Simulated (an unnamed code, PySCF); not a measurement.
# C8H8O: results and run times by method

C8H8O (SMILES Cc1ccccc(=O)c1) has 17 atoms, and is taken here as neutral and with spin multiplicity 1. A run at the CCSD(T)/def2-SVP level (166 basis functions) needed 48 s in the unnamed code, on 4 threads of an Intel Xeon Platinum 8488C (Sapphire Rapids).

Neighbour distances: C–O 1.23 Å, C–C 1.35 to 1.50 Å, C–H 1.08 to 1.09 Å. TDDFT calculations with polarisability, computed with PySCF 2.14.0 (with in-house routines). Settings: density fitting. Each one ran with 1 thread of an AMD EPYC 9R45 (Zen 5).
- LDA (def2-SVPD, 247 functions; 1 singlet and 5 triplets; Tamm–Dancoff): lowest singlet excitation 2.24 eV, HOMO–LUMO gap 2.17 eV
- HCTH407 (6-31++G**, 210 functions; 6 singlets and 5 triplets): lowest singlet excitation 2.40 eV, HOMO–LUMO gap 2.35 eV
- PBE0 (def2-SVPD, 247 functions; 6 singlets and 2 triplets; also fields on a grid): lowest singlet excitation 3.51 eV, HOMO–LUMO gap 4.58 eV

No ratio to LDA/def2-SVPD is drawn for PBE0/def2-SVPD, since the runs differ in settings.

Another geometry was used too. Neighbour distances: C–O 1.24 Å, C–C 1.37 to 1.51 Å, C–H 1.10 to 1.11 Å. Single points, run with the unnamed code. Each run used 4 threads of an Intel Xeon Platinum 8488C (Sapphire Rapids).
- MP2 (def2-TZVPP, 391 functions; 9 frozen orbitals): 15 s; energy −384.06131 hartree, correlation energy −1.50155 hartree
- CCSD(T) (def2-SVP, 166 functions; 9 frozen orbitals): 48 s; energy −383.47877 hartree, correlation energy −1.34407 hartree

No cost ratio is given, since the runs differ in settings.

Neighbour distances: C–O 1.23 Å, C–C 1.35 to 1.50 Å, C–H 1.08 to 1.09 Å. Single point, computed with the unnamed code. Settings: def2-SVP (166 functions); no search from other starts. r²SCAN-D4 took 2.0 s on 4 threads of an Intel Xeon Platinum 8488C (Sapphire Rapids). Result: energy −384.35092 hartree.

The CCSD(T)/def2-SVP run was launched with `dft run input.yaml --threads 4 --pin off --max-ram 8700MiB --events-out events.jsonl --progress --plain --runs-dir runs`.

Times are wall-clock times, each measured once on a host shared with other jobs, which makes it rough. The times of the unnamed code are those of a development build of December 2026. Unless noted, its times include a search for a lower state from other starts. The results hold for the settings shown, and need not be converged.
